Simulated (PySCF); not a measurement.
# C7H10FP: results and run times by method

C7H10FP (SMILES C=CCP1CC=C(F)C1) has 19 atoms, and is taken here as neutral and with spin multiplicity 1. An NMR calculation at the PBE0/pcSseg-1 level (210 basis functions) finished in 36 s in PySCF, on 1 thread of an Arm Neoverse V1. Every run below took under a minute.

Neighbour distances: C–P 1.87 to 1.88 Å, C–F 1.33 Å, C–C 1.34 to 1.50 Å, C–H 1.09 to 1.10 Å. NMR calculations, run with PySCF 2.14.0 (with in-house routines). Settings: pcSseg-1 (210 functions); density fitting. Each run used 1 thread of an Arm Neoverse V1.
- KT2: 54 s; mean C shielding 95.9 ppm, mean H shielding 27.68 ppm, HOMO–LUMO gap 4.77 eV
- PBE0 (continuum solvent, dimethylsulfoxide): 36 s; mean C shielding 92.1 ppm, mean H shielding 27.57 ppm, HOMO–LUMO gap 6.95 eV

No ratio is drawn from the two times, since the runs differ in settings.

Each time is the wall time of a single run on a shared host, where other jobs can slow it. The results hold for the settings shown, and need not be converged.
